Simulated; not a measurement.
# Timings for NaBa3N: PBE and r²SCAN

The system is a crystal of composition NaBa3N. A relaxation of cell and atoms at the r²SCAN level (10 atoms, 6×6×6 k mesh) finished in 6.7 min, on 1 thread of an Intel Xeon Platinum 8488C (Sapphire Rapids). Every run below took under ten minutes.

Starting cell: 10 atoms, space group P6_3/mmc, edges of 8.543, 8.543 and 6.986 Å, angles of 90°, 90° and 120°, 44.16 Å³ per atom. Relaxations of cell and atoms, run with an electronic-structure code. Settings: a 6×6×6 k mesh; no spin polarisation.
- PBE (plane waves to 420 eV with PAW): 5.0 min on 1 thread of an Arm Neoverse V1; relaxed volume 43.70 Å³/atom, no gap
- r²SCAN (plane waves to 500 eV with PAW): 6.7 min on 1 thread of an Intel Xeon Platinum 8488C (Sapphire Rapids); relaxed volume 43.91 Å³/atom, no gap

No ratio is drawn from the two times, since the runs differ in hardware and settings.

The r²SCAN run was launched with `dft run input.yaml --threads 1 --pin off --max-ram 2560MiB --backend cpu --events-out ev --progress --plain --runs-dir out`.

Each time is the wall time of a single run on a host shared with other jobs, which makes it rough. The times of the program are those of a development build of December 2026. Results belong to these settings; their convergence is not shown here.
